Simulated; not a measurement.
Pb5H6O8: results and run times by method

Pb5H6O8 has 19 atoms, and is taken here with a charge of +1 and with spin multiplicity 2. A run at the PBE0-D4/def2-TZVP level (534 basis functions) needed 6.5 s, on one NVIDIA H100 GPU and 2 threads of an AMD EPYC 7R13 (Zen 3), building on an earlier run. Every run below took under ten seconds.

Neighbour distances: Pb–Pb 3.28 to 3.41 Å, Pb–O 2.19 to 2.63 Å, O–H 0.98 to 1.03 Å. Single points, run with an electronic-structure code. Settings: def2-TZVP (534 functions); unrestricted; no search from other starts; density fitting; core potential; started from an earlier run. Each run used one NVIDIA H100 GPU and 2 threads of an AMD EPYC 7R13 (Zen 3).

Method   Energy (hartree)  Wall time
PBE-D4   −1569.79094       4.0 s
PBE0-D4  −1569.55579       6.5 s

No ratio is drawn from the two times, because of a start from an earlier run.

The PBE0-D4 run was launched with:
    dft run in.yaml --threads 2 --pin off --events-out ev --progress --plain --max-ram 32768MiB --backend cuda --devices 0, --max-vram 18GiB

Each time is the wall time of a single run on a host shared with other jobs, which makes it rough. Other jobs may have used the GPU too. The program was a development build of December 2026, and later builds may differ in speed. Results belong to these settings; their convergence is not shown here.
